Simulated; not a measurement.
What HF and r²SCAN cost for GeSi2H2S

GeSi2H2S (SMILES [SiH2]=[Ge]1[Si-]=[S+]1) has 6 atoms, and is taken here as neutral and with spin multiplicity 1. A run at the r²SCAN-D4/def2-SVP level (96 basis functions) needed 6.3 s, on 1 thread of an Intel Xeon at 2.5 GHz (Skylake/Cascade Lake).

Neighbour distances: Ge–S 2.42 Å, Ge–Si 2.31 to 2.47 Å, Si–S 2.12 Å, Si–H 1.47 Å. Single points, run with an electronic-structure code. Hardware for each run: 1 thread of an Intel Xeon at 2.5 GHz (Skylake/Cascade Lake).

Method     Basis                    Energy (hartree)  Wall time  Notes
r²SCAN-D4  def2-SVP (96 functions)  −3054.71054       6.3 s      no search from other starts
HF         STO-3G (47 functions)    −3017.18946       1.9 s

No cost ratio is given, since the runs differ in settings.

The r²SCAN-D4/def2-SVP run was launched with:
    dft run input.yaml --threads 1 --pin off --max-ram 2610MiB --events-out events.jsonl --progress --plain --runs-dir runs

Each time is the wall time of a single run on a shared host, where other jobs can slow it. The program was a development build of December 2026, and later builds may differ in speed. Unless noted, its times include a search for a lower state from other starts. Results belong to these settings; their convergence is not shown here.
